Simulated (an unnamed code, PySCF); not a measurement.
# C4H12N2Si: results and run times by method

C4H12N2Si (SMILES CNC1CCN[SiH2]1) has 19 atoms, and is taken here as neutral and with spin multiplicity 1.

Neighbour distances include: Si–N 1.72 Å, Si–C 1.91 Å, C–N 1.45 Å, C–C 1.53 to 1.54 Å. Single points, run with the unnamed code. Each run used 4 threads of an Arm Neoverse V1.
- r²SCAN-D4 (def2-SVP, 162 functions; no search from other starts): 2.8 s; energy −558.16446 hartree
- HF (STO-3G, 51 functions): 0.24 s; energy −549.72694 hartree

No ratio is drawn from the two times, since the runs differ in settings.

Another geometry was used too. Neighbour distances include: Si–N 1.73 Å, Si–C 1.92 Å, C–N 1.44 to 1.45 Å, C–C 1.53 Å. TDDFT calculation with polarisability, run with PySCF 2.14.0 (with in-house routines). Settings: def2-SVPD (240 functions); density fitting; continuum solvent, chloroform; CAM-B3LYP (6 singlets). Result: lowest singlet excitation 5.74 eV, HOMO–LUMO gap 8.75 eV.

The r²SCAN-D4/def2-SVP run was launched with `dft run input.yaml --threads 4 --pin off --max-ram 7830MiB --events-out events.jsonl --progress --plain --runs-dir runs`.

Times are wall-clock times, each measured once on a shared host, where other jobs can slow it. The unnamed code was a development build of December 2026, and later builds may differ in speed. Unless noted, its times include a search for a lower state from other starts. The results hold for the settings shown, and need not be converged.
